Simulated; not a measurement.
# What PBE and r²SCAN cost for SnF3

The system is a crystal of composition SnF3. A run at the r²SCAN level (8 atoms, 6×6×6 k mesh) took 25 s, on 1 thread of an Intel Xeon at 2.7 GHz.

Cell: 8 atoms, space group R-3, edges of 6.188 Å, angles of 58.9°, 20.41 Å³ per atom. Single points, computed with an electronic-structure code. Settings: a 6×6×6 k mesh; no spin polarisation. Hardware for each run: 1 thread of an Intel Xeon at 2.7 GHz.
- PBE (plane waves to 420 eV with PAW; started from an earlier run; also bands on a path): 57 s; gap 2.96 eV
- r²SCAN (plane waves to 500 eV with PAW; also forces and stress): 25 s; gap 3.36 eV, pressure −2.9 GPa, largest force 0.403 eV/Å

No cost ratio is given, since the runs differ in settings.

The r²SCAN run was launched with `dft run input.yaml --threads 1 --pin off --max-ram 2560MiB --backend cpu --events-out ev --progress --plain --runs-dir out`.

Times are wall-clock times, each measured once on a host shared with other jobs, which makes it rough. The program was a development build of December 2026, and later builds may differ in speed. Gaps are read on the k mesh, which can miss the band edges. The results hold for the settings shown, and need not be converged.
